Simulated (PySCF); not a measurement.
# How long does PBE0 take for C6H13PSe?

C6H13PSe (SMILES CC(C)C1CP1(C)=[Se]) has 21 atoms, and is taken here as neutral and with spin multiplicity 1. An NMR calculation at the PBE0/pcSseg-1 level (232 basis functions) needed 44 s in PySCF, on 1 thread of an AMD EPYC 7B13 (Zen 3).

Neighbour distances: P–Se 2.09 Å, C–P 1.81 to 1.82 Å, C–C 1.52 to 1.54 Å, C–H 1.09 to 1.10 Å. NMR calculations, run with PySCF 2.14.0 (with in-house routines). Settings: pcSseg-1 (232 functions); density fitting. Each run used 1 thread of an AMD EPYC 7B13 (Zen 3).

| Method | Mean C shielding (ppm) | Mean H shielding (ppm) | HOMO–LUMO gap (eV) | Wall time | Notes |
| --- | --- | --- | --- | --- | --- |
| PBE0 | 158.1 | 29.97 | 6.37 | 44 s | continuum solvent, tetrahydrofuran |
| mPW1PW91 | 156.8 | 30.17 | 6.14 | 45 s |  |

No ratio is drawn from the two times, since the runs differ in settings.

Each time is the wall time of a single run on a shared host, where other jobs can slow it. The results hold for the settings shown, and need not be converged.
